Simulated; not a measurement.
# How long does CCSD(T) take for C3H6F2Se?

C3H6F2Se (SMILES CC[Se]C(F)F) has 12 atoms, and is taken here as neutral and with spin multiplicity 1. A run at the CCSD(T)/def2-SVP level (132 basis functions) needed 9.9 s, on 4 threads of an AMD EPYC 9R45 (Zen 5). Every run below took under a minute.

Neighbour distances: C–Se 1.97 to 1.98 Å, C–F 1.36 to 1.37 Å, C–C 1.52 Å, C–H 1.11 Å. Single points, computed with an electronic-structure code. Each run used 4 threads of an AMD EPYC 9R45 (Zen 5).
- MP2 (def2-TZVPP, 287 functions; 14 frozen orbitals): 3.3 s; energy −2717.22492 hartree, correlation energy −1.29130 hartree
- CCSD(T) (def2-SVP, 132 functions; 14 frozen orbitals): 9.9 s; energy −2716.35340 hartree, correlation energy −1.10018 hartree

No ratio is drawn from the two times, since the runs differ in settings.

Another geometry was used too. Neighbour distances: C–Se 1.97 to 1.98 Å, C–F 1.34 Å, C–C 1.52 Å, C–H 1.09 to 1.10 Å. Single point, computed with an electronic-structure code. Settings: def2-SVP (132 functions); no search from other starts. r²SCAN-D4 took 0.64 s on 4 threads of an AMD EPYC 9R45 (Zen 5). Result: energy −2718.46205 hartree.

The CCSD(T)/def2-SVP run was launched with `dft run input.yaml --threads 4 --pin off --max-ram 7830MiB --events-out events.jsonl --progress --plain --runs-dir runs`.

Times are wall-clock times, each measured once on a shared host, where other jobs can slow it. The program was a development build of December 2026, and later builds may differ in speed. Unless noted, its times include a search for a lower state from other starts. The results hold for the settings shown, and need not be converged.
